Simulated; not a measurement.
# Timings for LaHf15O31: r²SCAN and HSE06

The system is a supercell of composition LaHf15O31 with a charge of −1 per cell. A run at the HSE06 level (47 atoms, 1×1×1 shifted k mesh) needed 28 s, on one NVIDIA H100 GPU and 4 threads of an AMD EPYC 7R13 (Zen 3). Every run below took under a minute.

Cell: 47 atoms, edges of 10.192, 10.353 and 5.271 Å, angles of 90°, 99.6° and 90°, 11.67 Å³ per atom. Single points with forces, populations and analysis of states, computed with an electronic-structure code. Settings: a 1×1×1 shifted k mesh; no spin polarisation; symmetry off. Each run used one NVIDIA H100 GPU and 4 threads of an AMD EPYC 7R13 (Zen 3).
- r²SCAN (plane waves to 500 eV with PAW): 4.7 s; gap 1.30 eV, largest force 0.316 eV/Å
- HSE06 (plane waves to 420 eV with PAW): 28 s; gap 1.99 eV, largest force 0.440 eV/Å

No cost ratio is given, since the runs differ in settings. At one k point in this cell, the results of HSE06 may be off.

The HSE06 run was launched with `dft run in.yaml --threads 4 --pin off --max-ram 42750MiB --runs-dir r --events-out ev --progress --plain --backend cuda --devices 0, --max-vram 37GiB`.

Each time is the wall time of a single run on a host shared with other jobs, which makes it rough. Other jobs may have used the GPU too. The times of the program are those of a development build of December 2026. Gaps lie between the cell's highest filled and lowest empty level on the k mesh. The 1×1×1 mesh is coarse, and a denser one would cost more. The results hold for the settings shown, and need not be converged.
